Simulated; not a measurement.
What PBE and HSE06 cost for In4AsN3

The system is a crystal of composition In4AsN3. A run at the HSE06 level (8 atoms, 4×4×2 k mesh) needed 2.3 min, on 4 threads of an Arm Neoverse V2. Every run below took under five minutes.

Cell: 8 atoms, space group Cm, edges of 6.472, 6.472 and 6.467 Å, angles of 99.7°, 99.7° and 33.2°, 18.26 Å³ per atom. Single points with forces, stress and bands on a path, computed with an electronic-structure code. Settings: no spin polarisation. Each one ran with 4 threads of an Arm Neoverse V2.

Method  Basis        k mesh  Gap (eV)  Pressure (GPa)  Largest force (eV/Å)  Wall time  Notes
PBE     PAW, 420 eV  8×8×4   none      3.3             0.121                 23 s       also fields on a grid
r²SCAN  PAW, 500 eV  8×8×4   none      0.0             0.027                 37 s       also fields on a grid
HSE06   PAW, 420 eV  4×4×2   none      −0.8            0.052                 2.3 min

No ratio to PBE is drawn for r²SCAN or HSE06, since the runs differ in settings.

Starting cell: 8 atoms, space group Cm, edges of 6.543, 6.543 and 6.568 Å, angles of 99.4°, 99.4° and 33°, 18.86 Å³ per atom. Relaxation of cell and atoms, run with an electronic-structure code. Settings: plane waves to 500 eV with PAW; a 6×6×4 k mesh; no spin polarisation. r²SCAN took 87 s on 4 threads of an Arm Neoverse V2. Result: relaxed volume 18.26 Å³/atom, no gap.

The HSE06 run was launched with:
    dft run input.yaml --threads 4 --pin off --max-ram 6451MiB --backend cpu --events-out ev --progress --plain --runs-dir out

Each time is the wall time of a single run on a host shared with other jobs, which makes it rough. The times of the program are those of a development build of December 2026. The 4×4×2 mesh is coarse, and a denser one would cost more. Results belong to these settings; their convergence is not shown here.
